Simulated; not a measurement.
# The cost of calculations on ZnGeNH2Cl

ZnGeNH2Cl (SMILES [NH2+]=[Ge-][Zn][Cl]) has 6 atoms, and is taken here as neutral and with spin multiplicity 1. A run at the CCSD(T)/def2-SVP level (105 basis functions) finished in 7.8 s, on 2 threads of an Intel Xeon 6975P-C (Granite Rapids).

Neighbour distances: Zn–Ge 2.52 Å, Zn–Cl 2.16 Å, Ge–N 1.83 Å, N–H 1.02 Å. Single points, run with an electronic-structure code. Hardware for each run: 2 threads of an Intel Xeon 6975P-C (Granite Rapids).
- MP2 (def2-TZVPP, 213 functions; 20 frozen orbitals): 5.1 s; energy −4369.85275 hartree, correlation energy −1.46072 hartree
- CCSD(T) (def2-SVP, 105 functions; 20 frozen orbitals): 7.8 s; energy −4368.55248 hartree, correlation energy −0.89843 hartree

No cost ratio is given, since the runs differ in settings.

Another geometry was used too. Neighbour distances: Zn–Ge 2.50 Å, Zn–Cl 2.34 Å, Ge–N 1.77 Å, N–H 1.01 to 1.03 Å. Single point, computed with an electronic-structure code. Settings: def2-SVP (105 functions); no search from other starts. r²SCAN-D4 took 0.98 s on 2 threads of an Intel Xeon 6975P-C (Granite Rapids). Result: energy −4371.81904 hartree, HOMO–LUMO gap 2.48 eV.

The CCSD(T)/def2-SVP run was launched with `dft run input.yaml --threads 2 --pin off --max-ram 4350MiB --events-out events.jsonl --progress --plain --runs-dir runs`.

Times are wall-clock times, each measured once on a shared host, where other jobs can slow it. The times of the program are those of a development build of December 2026. Unless noted, its times include a search for a lower state from other starts. Results belong to these settings; their convergence is not shown here.
